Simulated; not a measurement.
# What PBE and PBE0 cost for C6H18AsN3

C6H18AsN3 has 28 atoms, and is taken here as neutral and with spin multiplicity 3, which need not be its ground state. A run at the PBE0-D4/def2-TZVP level (435 basis functions) finished in 95 s, on 6 threads of an Intel Xeon at 2.5 GHz. Every run below took under five minutes.

Neighbour distances: As–N 1.86 to 1.88 Å, C–N 1.44 to 1.45 Å, C–H 1.10 to 1.11 Å. Single points, run with an electronic-structure code. Settings: def2-TZVP (435 functions); unrestricted; no search from other starts. Each run used 6 threads of an Intel Xeon at 2.5 GHz.

| Method | Energy (hartree) | Wall time | Notes |
| --- | --- | --- | --- |
| PBE-D4 | −2638.73183 | 36 s | started from an earlier run |
| r²SCAN-D4 | −2639.32603 | 2.0 min | started from an earlier run |
| PBE0-D4 | −2638.82963 | 95 s |  |

No ratio to PBE-D4 is drawn for r²SCAN-D4 or PBE0-D4, because of different settings or a start from an earlier run.

The PBE0-D4 run was launched with `dft run in.yaml --threads 6 --pin off --events-out ev --progress --plain --max-ram 7833MiB`.

Times are wall-clock times, each measured once on a host shared with other jobs, which makes it rough. The program was a development build of December 2026, and later builds may differ in speed. Results belong to these settings; their convergence is not shown here.
